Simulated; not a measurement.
# How long does CCSD(T) take for C2H3ClOSi?

C2H3ClOSi (SMILES OC1=C[SiH]1Cl) has 8 atoms, and is taken here as neutral and with spin multiplicity 1. A run at the CCSD(T)/def2-TZVPP level (219 basis functions) needed 2.1 min, on 2 threads of an Arm Neoverse V1. Every run below took under five minutes.

Neighbour distances include: Si–Cl 2.05 Å, Si–C 1.79 Å, C–O 1.33 Å, C–C 1.35 Å. Single points, run with an electronic-structure code. Each run used 2 threads of an Arm Neoverse V1.

| Method | Basis | Energy (hartree) | Correlation energy (hartree) | HOMO–LUMO gap (eV) | Dipole (D) | Wall time | Notes |
| --- | --- | --- | --- | --- | --- | --- | --- |
| LDA | def2-TZVPP (219 functions) | −899.11598 | – | 5.56 | – | 1.8 s |  |
| BLYP-D4 | def2-TZVPP (219 functions) | −902.97183 | – | 5.55 | – | 3.0 s |  |
| B97M-V | def2-TZVPP (219 functions) | −902.79538 | – | 6.16 | – | 14 s |  |
| r²SCAN-D4 | def2-TZVPP (219 functions) | −902.86976 | – | 6.12 | 2.51 | 7.5 s | also forces |
| BHLYP-D4 | def2-TZVPP (219 functions) | −902.92541 | – | 9.60 | – | 4.7 s |  |
| HSE06-D4 | def2-TZVPP (219 functions) | −902.54447 | – | 6.96 | – | 4.7 s |  |
| PBE0-D4 | def2-TZVPP (219 functions) | −902.56652 | – | 7.73 | – | 4.4 s |  |
| B2PLYP | def2-TZVPP (219 functions) | −902.63729 | – | – | – | 8.0 s | 13 frozen orbitals |
| MP2 | def2-QZVPP (401 functions) | −901.79033 | −0.91555 | – | – | 25 s | 13 frozen orbitals |
| RPA@PBE | def2-TZVPP (219 functions) | −902.14863 | −1.36273 | – | – | 7.0 s | 13 frozen orbitals |
| CCSD(T) | def2-TZVPP (219 functions) | −901.76799 | −0.92171 | – | – | 2.1 min | 13 frozen orbitals |

With matching settings and hardware, B2PLYP/def2-TZVPP took about 4.4 times as long as LDA/def2-TZVPP, RPA@PBE/def2-TZVPP about 3.9 times and CCSD(T)/def2-TZVPP about 68 times. No ratio to LDA/def2-TZVPP is drawn for r²SCAN-D4/def2-TZVPP or MP2/def2-QZVPP, since the runs differ in settings.

The CCSD(T)/def2-TZVPP run was launched with `dft run in.yaml --threads 2 --pin off --events-out ev --progress --plain --max-ram 4352MiB`.

Times are wall-clock times, each measured once on a host shared with other jobs, which makes it rough. The program was a development build of December 2026, and later builds may differ in speed. Unless noted, its times include a search for a lower state from other starts. Results belong to these settings; their convergence is not shown here.
